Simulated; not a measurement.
# How long does PBE0 take for Si24H30?

Si24H30 has 54 atoms, and is taken here with a charge of +1 and with spin multiplicity 2. A run at the PBE0-D4/def2-SVP level (582 basis functions) needed 39 s, on one NVIDIA H100 GPU and 2 threads of an AMD EPYC 7R13 (Zen 3).

Neighbour distances: Si–Si 2.35 to 2.37 Å, Si–H 1.51 Å. Single points, run with an electronic-structure code. Settings: def2-SVP (582 functions); unrestricted; no search from other starts; density fitting. Hardware for each run: one NVIDIA H100 GPU and 2 threads of an AMD EPYC 7R13 (Zen 3).

| Method | Energy (hartree) | Wall time | Notes |
| --- | --- | --- | --- |
| PBE-D4 | −6960.28862 | 16 s | started from an earlier run |
| PBE0-D4 | −6960.97985 | 39 s |  |

No ratio is drawn from the two times, since the runs differ in settings.

The PBE0-D4 run was launched with `dft run in.yaml --threads 2 --pin off --events-out ev --progress --plain --max-ram 22528MiB --backend cuda --devices 0, --max-vram 18GiB`.

Each time is the wall time of a single run on a shared host, where other jobs can slow it. Other jobs may have used the GPU too. The times of the program are those of a development build of December 2026. The results hold for the settings shown, and need not be converged.
